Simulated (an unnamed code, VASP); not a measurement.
# NbHg2P3: results and run times by method

The system is a crystal of composition NbHg2P3. A relaxation of cell and atoms at the r²SCAN+rVV10 level (6 atoms, 6×6×8 k mesh) finished in 2.0 min in the unnamed code, on 2 threads of an Intel Xeon 6975P-C (Granite Rapids).

Starting cell: 6 atoms, space group Cmmm, edges of 9.610, 9.610 and 3.171 Å, angles of 90°, 90° and 155.9°, 19.89 Å³ per atom. Relaxation of cell and atoms, run with the unnamed code. Settings: plane waves to 500 eV with PAW; a 6×6×8 k mesh; no spin polarisation. r²SCAN+rVV10 took 2.0 min on 2 threads of an Intel Xeon 6975P-C (Granite Rapids). Result: relaxed volume 20.82 Å³/atom, no gap.

The cell is the same as at the start above. Single point with forces, stress and fields on a grid, run with VASP 6.6.1. Settings: plane waves to 500 eV with PAW (Hg, Nb_sv, P); a 4×4×6 k mesh; no spin polarisation; PBEsol. Result: no gap, pressure 0.2 GPa, largest force 0.057 eV/Å.

The r²SCAN+rVV10 run was launched with `dft run input.yaml --threads 2 --pin off --max-ram 2211MiB --backend cpu --events-out ev --progress --plain --runs-dir out`.

Each time is the wall time of a single run on a shared host, where other jobs can slow it. The times of the unnamed code are those of a development build of December 2026. Results belong to these settings; their convergence is not shown here.
